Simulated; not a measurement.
The cost of calculations on Cu2Al2

Cu2Al2 has 4 atoms, and is taken here as neutral and with spin multiplicity 5, which need not be its ground state. A run at the PBE0-D4/def2-TZVP level (164 basis functions) needed 10 s, on 4 threads of an Arm Neoverse V1, building on an earlier run. Every run below took under a minute.

Neighbour distances: Cu–Cu 2.25 Å, Cu–Al 2.41 Å. Single points, run with an electronic-structure code. Settings: def2-TZVP (164 functions); unrestricted; no search from other starts; started from an earlier run. Each run used 4 threads of an Arm Neoverse V1.

Method      Energy (hartree)  Wall time
BLYP-D4     −3766.08112       4.2 s
PBE-D4      −3765.12819       3.9 s
r²SCAN-D4   −3765.78945       26 s
PBE0-D4     −3765.14258       10 s
r²SCAN0-D4  −3765.65816       22 s

No ratio to PBE-D4 is drawn for r²SCAN-D4, PBE0-D4 or r²SCAN0-D4, because of a start from an earlier run.

The PBE0-D4 run was launched with:
    dft run in.yaml --threads 4 --pin off --events-out ev --progress --plain --max-ram 4787MiB

Times are wall-clock times, each measured once on a host shared with other jobs, which makes it rough. The program was a development build of December 2026, and later builds may differ in speed. The results hold for the settings shown, and need not be converged.
